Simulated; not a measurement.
# How long does CCSD(T) take for C3H9NO?

C3H9NO (SMILES CCOCN) has 14 atoms, and is taken here as neutral and with spin multiplicity 1. A run at the CCSD(T)/def2-TZVPP level (281 basis functions) needed 5.0 min, on 4 threads of an Arm Neoverse V1.

Neighbour distances include: C–O 1.41 to 1.42 Å, C–N 1.42 Å, C–C 1.51 Å, N–H 1.01 Å. Single points, computed with an electronic-structure code. Hardware for each run: 4 threads of an Arm Neoverse V1.

| Method | Basis | Energy (hartree) | Correlation energy (hartree) | HOMO–LUMO gap (eV) | Dipole (D) | Wall time | Notes |
| --- | --- | --- | --- | --- | --- | --- | --- |
| PBE-D4 | def2-TZVPP (281 functions) | −249.49498 | – | 6.21 | 0.73 | 3.0 s | also forces |
| r²SCAN-D4 | def2-TZVPP (281 functions) | −249.65991 | – | 7.30 | 0.78 | 5.5 s | also forces |
| B3LYP-D4 | def2-TZVPP (281 functions) | −249.82534 | – | 8.05 | 0.83 | 5.5 s | also forces |
| PBE0-D4 | def2-TZVPP (281 functions) | −249.51845 | – | 8.63 | – | 3.2 s |  |
| ωB97X-V | def2-TZVPP (281 functions) | −249.72702 | – | 12.97 | – | 8.5 s |  |
| B2PLYP | def2-TZVPP (281 functions) | −249.59447 | – | – | – | 6.0 s | 5 frozen orbitals |
| MP2 | def2-QZVPP (555 functions) | −249.30371 | −1.04578 | – | – | 33 s | 5 frozen orbitals |
| CCSD(T) | def2-TZVPP (281 functions) | −249.30612 | −1.06024 | – | – | 5.0 min | 5 frozen orbitals |

At the same numerical settings on the same kind of machine, r²SCAN-D4/def2-TZVPP took about 1.8 times as long as PBE-D4/def2-TZVPP, and B3LYP-D4/def2-TZVPP about 1.8 times. No ratio to PBE-D4/def2-TZVPP is drawn for the other higher levels, since the runs differ in settings.

The CCSD(T)/def2-TZVPP run was launched with `dft run in.yaml --threads 4 --pin off --events-out ev --progress --plain --max-ram 10444MiB`.

Times are wall-clock times, each measured once on a host shared with other jobs, which makes it rough. The program was a development build of December 2026, and later builds may differ in speed. Unless noted, its times include a search for a lower state from other starts. Results belong to these settings; their convergence is not shown here.
